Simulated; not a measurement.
# The cost of calculations on NiSn3

The system is a crystal of composition NiSn3. A run at the r²SCAN level (4 atoms, 10×10×10 k mesh) finished in 13 s, on 1 thread of an Intel Xeon 6975P-C (Granite Rapids). Every run below took under a minute.

Cell: 4 atoms, space group Fm-3m, edges of 4.956 Å, angles of 60°, 21.52 Å³ per atom. Single points with forces and stress, run with an electronic-structure code. Settings: a 10×10×10 k mesh.
- PBEsol (plane waves to 420 eV with PAW; spin-polarised; also populations): 46 s on 1 thread of an Arm Neoverse V1; no gap, pressure 0.0 GPa
- r²SCAN (plane waves to 500 eV with PAW; no spin polarisation; also fields on a grid): 13 s on 1 thread of an Intel Xeon 6975P-C (Granite Rapids); no gap, pressure 1.8 GPa

No cost ratio is given, since the runs differ in hardware and settings.

The r²SCAN run was launched with `dft run input.yaml --threads 1 --pin off --max-ram 2560MiB --backend cpu --events-out ev --progress --plain --runs-dir out`.

Times are wall-clock times, each measured once on a host shared with other jobs, which makes it rough. The program was a development build of December 2026, and later builds may differ in speed. Some runs may not have reached the lowest state. Results belong to these settings; their convergence is not shown here.
